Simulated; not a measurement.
What PBE and CCSD(T) cost for MoO2

MoO2 has 3 atoms, and is taken here with a charge of −1 and with spin multiplicity 4, which need not be its ground state. A run at the CCSD(T)/def2-TZVPPD level (136 basis functions) took 15 s, on 4 threads of an Arm Neoverse V1, building on an earlier run.

Neighbour distances: Mo–O 1.75 Å. Single points, run with an electronic-structure code. Settings: unrestricted. Hardware for each run: 4 threads of an Arm Neoverse V1.

Method        Basis                        Energy (hartree)  Correlation energy (hartree)  Wall time  Notes
LDA           def2-TZVPD (120 functions)   −217.63624        –                             0.60 s     no search from other starts; core potential; started from an earlier run
PBE-D4        def2-TZVPD (120 functions)   −218.70460        –                             1.1 s      no search from other starts; core potential; started from an earlier run
B97M-V        def2-TZVPD (120 functions)   −218.76188        –                             4.1 s      no search from other starts; core potential; started from an earlier run
r²SCAN-D4     def2-TZVPD (120 functions)   −218.78514        –                             2.6 s      no search from other starts; core potential; started from an earlier run
HF            STO-3G (37 functions)        −4083.50717       –                             0.25 s     no search from other starts
CAM-B3LYP-D4  def2-TZVPD (120 functions)   −218.71214        –                             1.6 s      no search from other starts; core potential; started from an earlier run
HSE06-D4      def2-TZVPD (120 functions)   −218.62772        –                             1.6 s      no search from other starts; core potential; started from an earlier run
PBE0-D4       def2-TZVPD (120 functions)   −218.63483        –                             1.9 s      core potential; started from an earlier run
MP2           def2-TZVPD (120 functions)   −218.29566        −0.91373                      0.90 s     2 frozen orbitals; no search from other starts; core potential; started from an earlier run
RPA@PBE       def2-TZVPD (120 functions)   −218.61562        −1.30254                      1.9 s      2 frozen orbitals; no search from other starts; core potential; started from an earlier run
CCSD(T)       def2-TZVPPD (136 functions)  −218.39013        −1.00300                      15 s       2 frozen orbitals; no search from other starts; core potential; started from an earlier run

No ratio to PBE-D4/def2-TZVPD is drawn for the higher levels, because of different settings or a start from an earlier run. The highest filled level lies above zero in at least one run, where the extra charge is then held only by the finite basis. ⟨S²⟩ of the unrestricted determinant reaches 4.54, against 3.75 for a pure spin state.

The CCSD(T)/def2-TZVPPD run was launched with:
    dft run in.yaml --threads 4 --pin off --events-out ev --progress --plain --max-ram 3916MiB

Each time is the wall time of a single run on a host shared with other jobs, which makes it rough. The times of the program are those of a development build of December 2026. Unless noted, its times include a search for a lower state from other starts. Results belong to these settings; their convergence is not shown here.
